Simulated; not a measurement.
# How long does r²SCAN take for Ba2V3Tl5O12?

The system is a periodic cell of composition Ba2V3Tl5O12. A relaxation of cell and atoms at the r²SCAN-D4 level (22 atoms, 2×2×3 k mesh) needed 6.3 min, on 8 threads of an Arm Neoverse V1. Every run below took under ten minutes.

Starting cell: 22 atoms, space group P-42m, edges of 9.937, 9.937 and 6.656 Å, angles of 90°, 29.87 Å³ per atom. Relaxations of cell and atoms, computed with an electronic-structure code. Settings: a 2×2×3 k mesh; spin-polarised. Each run used 8 threads of an Arm Neoverse V1.

| Method | Basis | Relaxed volume (Å³/atom) | Gap (eV) | Wall time | Notes |
| --- | --- | --- | --- | --- | --- |
| PBE-D3(BJ) | PAW, 420 eV | 28.20 | 0.70 | 3.5 min |  |
| revPBE | PAW, 420 eV | 32.29 | 0.43 | 4.7 min |  |
| r²SCAN-D4 | PAW, 500 eV | 27.35 | 1.06 | 6.3 min | also fields on a grid |

No ratio to PBE-D3(BJ) is drawn for r²SCAN-D4, since the runs differ in settings.

The r²SCAN-D4 run was launched with `dft run input.yaml --threads 8 --pin off --max-ram 20480MiB --backend cpu --events-out ev --progress --plain --runs-dir out`.

Each time is the wall time of a single run on a host shared with other jobs, which makes it rough. The program was a development build of December 2026, and later builds may differ in speed. With spin, its times can include a search for a lower state. Gaps are read on the k mesh, which can miss the band edges. Some runs may not have reached the lowest state. Results belong to these settings; their convergence is not shown here.
